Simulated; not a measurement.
# The cost of calculations on B64CP64

The system is a supercell of composition B64CP64. A run at the HSE06 level (129 atoms, 1×1×1 shifted k mesh) needed 21 s, on one NVIDIA H100 GPU and 4 threads of an AMD EPYC 7R13 (Zen 3), building on an earlier run.

Cell: 129 atoms, edges of 12.864 Å, angles of 60°, 11.67 Å³ per atom. Single points with forces, run with an electronic-structure code. Settings: no spin polarisation. Each run used one NVIDIA H100 GPU and 4 threads of an AMD EPYC 7R13 (Zen 3).
- PBE (plane waves to 420 eV with PAW (an earlier set); 2×2×2 shifted mesh; started from an earlier run; also populations and analysis of states): 11 s; gap 0.16 eV, largest force 0.231 eV/Å
- r²SCAN (plane waves to 500 eV with PAW (an earlier set); 2×2×2 shifted mesh): 6.5 s; gap 0.21 eV, largest force 0.460 eV/Å
- HSE06 (plane waves to 420 eV with PAW (an earlier set); 1×1×1 shifted mesh; started from an earlier run; also populations and analysis of states): 21 s; gap 0.80 eV, largest force 0.451 eV/Å

No ratio to PBE is drawn for r²SCAN or HSE06, since the runs differ in settings.

Each time is the wall time of a single run on a shared host, where other jobs can slow it. Other jobs may have used the GPU too. The program was a development build of December 2026, and later builds may differ in speed. Gaps lie between the cell's highest filled and lowest empty level on the k mesh. The results hold for the settings shown, and need not be converged.
